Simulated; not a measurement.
# The cost of calculations on C4H8GeOSi

C4H8GeOSi (SMILES [SiH3]c1coc[c]1[GeH3]) has 15 atoms, and is taken here as neutral and with spin multiplicity 1. A run at the CCSD(T)/def2-SVP level (160 basis functions) finished in 27 s, on 2 threads of an Intel Xeon 6975P-C (Granite Rapids). Every run below took under a minute.

Neighbour distances include: Ge–C 1.94 Å, Si–C 1.87 Å, C–O 1.36 Å, C–C 1.38 to 1.46 Å. Single points, computed with an electronic-structure code. Each run used 2 threads of an Intel Xeon 6975P-C (Granite Rapids).
- PBE0 (def2-SVPD, 229 functions; also forces): 8.7 s; energy −2597.76074 hartree, HOMO–LUMO gap 6.64 eV, dipole 0.37 D
- MP2 (def2-TZVPP, 357 functions; 19 frozen orbitals): 15 s; energy −2596.60282 hartree, correlation energy −1.25503 hartree
- CCSD(T) (def2-SVP, 160 functions; 19 frozen orbitals): 27 s; energy −2595.85545 hartree, correlation energy −1.13315 hartree

No ratio to PBE0/def2-SVPD is drawn for MP2/def2-TZVPP or CCSD(T)/def2-SVP, since the runs differ in settings.

Another geometry was used too. Neighbour distances include: Ge–C 1.93 Å, Si–C 1.87 Å, C–O 1.34 Å, C–C 1.36 to 1.43 Å. Single point, computed with an electronic-structure code. Settings: def2-SVP (160 functions); no search from other starts. r²SCAN-D4 took 1.8 s on 2 threads of an Intel Xeon 6975P-C (Granite Rapids). Result: energy −2598.23590 hartree, HOMO–LUMO gap 5.26 eV.

The CCSD(T)/def2-SVP run was launched with `dft run input.yaml --threads 2 --pin off --max-ram 5220MiB --events-out events.jsonl --progress --plain --runs-dir runs`.

Times are wall-clock times, each measured once on a shared host, where other jobs can slow it. The times of the program are those of a development build of December 2026. Unless noted, its times include a search for a lower state from other starts. Results belong to these settings; their convergence is not shown here.
